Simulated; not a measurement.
# The cost of calculations on C5H7BO

C5H7BO (SMILES CC1=CC(O)=CB1) has 14 atoms, and is taken here as neutral and with spin multiplicity 1. A run at the r²SCAN-D4/def2-SVP level (133 basis functions) finished in 1.9 s, on 2 threads of an Intel Xeon 6975P-C (Granite Rapids). Every run below took under ten seconds.

Neighbour distances include: C–O 1.34 Å, C–C 1.33 to 1.49 Å, B–C 1.53 to 1.61 Å, O–H 0.97 Å. Single points, run with an electronic-structure code. Hardware for each run: 2 threads of an Intel Xeon 6975P-C (Granite Rapids).
- r²SCAN-D4 (def2-SVP, 133 functions; no search from other starts): 1.9 s; energy −294.37521 hartree, HOMO–LUMO gap 1.94 eV
- HF (STO-3G, 42 functions): 0.24 s; energy −289.24997 hartree

No cost ratio is given, since the runs differ in settings.

The r²SCAN-D4/def2-SVP run was launched with `dft run input.yaml --threads 2 --pin off --max-ram 5220MiB --events-out events.jsonl --progress --plain --runs-dir runs`.

Each time is the wall time of a single run on a shared host, where other jobs can slow it. The times of the program are those of a development build of December 2026. Unless noted, its times include a search for a lower state from other starts. The results hold for the settings shown, and need not be converged.
